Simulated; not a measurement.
# How long does PBE0 take for SiNH4Cl3?

SiNH4Cl3 has 9 atoms, and is taken here as neutral and with spin multiplicity 1. A geometry optimisation at the PBE0-D4/def2-SVP level (106 basis functions) took 23 s, on 2 threads of an Arm Neoverse V1.

Neighbour distances at the start: Si–Cl 2.05 Å, Si–H 1.46 Å, N–H 1.01 to 1.03 Å. No bond of normal length joins SiHCl3 and NH3, which come within 1.87 Å. Geometry optimisation, run with an electronic-structure code. Settings: def2-SVP (106 functions). PBE0-D4 took 23 s on 2 threads of an Arm Neoverse V1. Result: energy −1726.19684 hartree, dipole 1.44 D.

Neighbour distances at the start: Si–Cl 2.06 to 2.08 Å, Si–H 1.47 Å, N–H 1.03 to 1.04 Å. No bond of normal length joins SiHCl3 and NH3, which come within 1.87 Å. Geometry optimisation, run with an electronic-structure code. Settings: def2-SVP (106 functions). PBE-D4 took 27 s on 2 threads of an Intel Xeon Platinum 8488C (Sapphire Rapids). Result: energy −1726.05527 hartree, dipole 6.07 D.

The PBE0-D4 run was launched with `dft run input.yaml --threads 2 --pin off --max-ram 3072MiB --backend cpu --events-out ev --progress --plain --runs-dir out`.

Each time is the wall time of a single run on a shared host, where other jobs can slow it. The program was a development build of December 2026, and later builds may differ in speed. Unless noted, its times include a search for a lower state from other starts. The results hold for the settings shown, and need not be converged.
